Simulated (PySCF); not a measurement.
# C5H15GeN at 2 levels of theory: results, times and hardware

C5H15GeN (SMILES CCCC[N](C)[GeH3]) has 22 atoms, and is taken here as neutral and with spin multiplicity 1. An NMR calculation at the PBE0/pcSseg-1 level (218 basis functions) finished in 70 s in PySCF, on 1 thread of an Arm Neoverse N1. Every run below took under five minutes.

Neighbour distances include: Ge–N 1.84 Å, C–N 1.44 to 1.45 Å, C–C 1.52 Å, Ge–H 1.54 to 1.55 Å. NMR calculations, computed with PySCF 2.14.0 (with in-house routines). Settings: pcSseg-1 (218 functions); density fitting. Each run used 1 thread of an Arm Neoverse N1.

| Method | Mean C shielding (ppm) | Mean H shielding (ppm) | HOMO–LUMO gap (eV) | Wall time | Notes |
| --- | --- | --- | --- | --- | --- |
| PBE0 | 148.5 | 28.96 | 7.16 | 70 s | continuum solvent, water |
| ωB97X-D | 148.6 | 29.14 | 10.70 | 95 s |  |

No ratio is drawn from the two times, since the runs differ in settings.

Each time is the wall time of a single run on a shared host, where other jobs can slow it. The results hold for the settings shown, and need not be converged.
